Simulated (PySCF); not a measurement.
# The cost of calculations on C7H5FO

C7H5FO (SMILES CC#Cc1ccc(F)o1) has 14 atoms, and is taken here as neutral and with spin multiplicity 1. An NMR calculation at the B3LYP/def2-SVPD level (226 basis functions) finished in 36 s in PySCF, on 1 thread of an Arm Neoverse V1.

Neighbour distances: C–F 1.33 Å, C–O 1.33 to 1.36 Å, C–C 1.20 to 1.44 Å, C–H 1.07 to 1.09 Å. NMR calculations, run with PySCF 2.14.0 (with in-house routines). Settings: density fitting. Hardware for each run: 1 thread of an Arm Neoverse V1.
- B3LYP (def2-SVPD, 226 functions; also field gradients): 36 s; mean C shielding 99.8 ppm, mean H shielding 28.22 ppm, HOMO–LUMO gap 5.18 eV
- PBE0 (pcSseg-1, 178 functions): 24 s; mean C shielding 87.3 ppm, mean H shielding 27.86 ppm, HOMO–LUMO gap 5.63 eV

No cost ratio is given, since the runs differ in settings.

Each time is the wall time of a single run on a host shared with other jobs, which makes it rough. The results hold for the settings shown, and need not be converged.
